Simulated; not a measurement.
# C2H8SiTe at 8 levels of theory: results, times and hardware

C2H8SiTe (SMILES CC[SiH2][TeH]) has 12 atoms, and is taken here as neutral and with spin multiplicity 1. A run at the CCSD(T)/def2-TZVPP level (266 basis functions) took 1.7 min, on 4 threads of an Intel Xeon Platinum 8559C (Emerald Rapids). Every run below took under five minutes.

Neighbour distances include: Si–Te 2.50 Å, Si–C 1.87 Å, C–C 1.52 Å, Te–H 1.66 Å. Single points, run with an electronic-structure code. Settings: core potential. Each one ran with 4 threads of an Intel Xeon Platinum 8559C (Emerald Rapids).

| Method | Basis | Energy (hartree) | Correlation energy (hartree) | HOMO–LUMO gap (eV) | Dipole (D) | Wall time | Notes |
| --- | --- | --- | --- | --- | --- | --- | --- |
| PBE-D4 | def2-TZVPP (266 functions) | −638.33506 | – | 4.10 | 1.45 | 1.6 s | also forces |
| r²SCAN-D4 | def2-TZVPP (266 functions) | −638.63360 | – | 4.57 | 1.53 | 2.6 s | also forces |
| B3LYP-D4 | def2-TZVPP (266 functions) | −638.74118 | – | 5.48 | 1.47 | 3.1 s | also forces |
| PBE0-D4 | def2-TZVPP (266 functions) | −638.40172 | – | 5.94 | – | 1.9 s |  |
| ωB97X-V | def2-TZVPP (266 functions) | −638.52319 | – | 10.12 | – | 4.7 s |  |
| B2PLYP | def2-TZVPP (266 functions) | −638.22432 | – | – | – | 3.8 s | 11 frozen orbitals |
| MP2 | def2-QZVPP (506 functions) | −637.55124 | −1.14416 | – | – | 16 s | 11 frozen orbitals |
| CCSD(T) | def2-TZVPP (266 functions) | −637.39923 | −1.00675 | – | – | 1.7 min | 11 frozen orbitals |

On like hardware and at like settings, r²SCAN-D4/def2-TZVPP took about 1.6 times as long as PBE-D4/def2-TZVPP, and B3LYP-D4/def2-TZVPP about 1.9 times. No ratio to PBE-D4/def2-TZVPP is drawn for the other higher levels, since the runs differ in settings.

The CCSD(T)/def2-TZVPP run was launched with `dft run in.yaml --threads 4 --pin off --events-out ev --progress --plain --max-ram 10444MiB`.

Times are wall-clock times, each measured once on a host shared with other jobs, which makes it rough. The program was a development build of December 2026, and later builds may differ in speed. Unless noted, its times include a search for a lower state from other starts. Results belong to these settings; their convergence is not shown here.
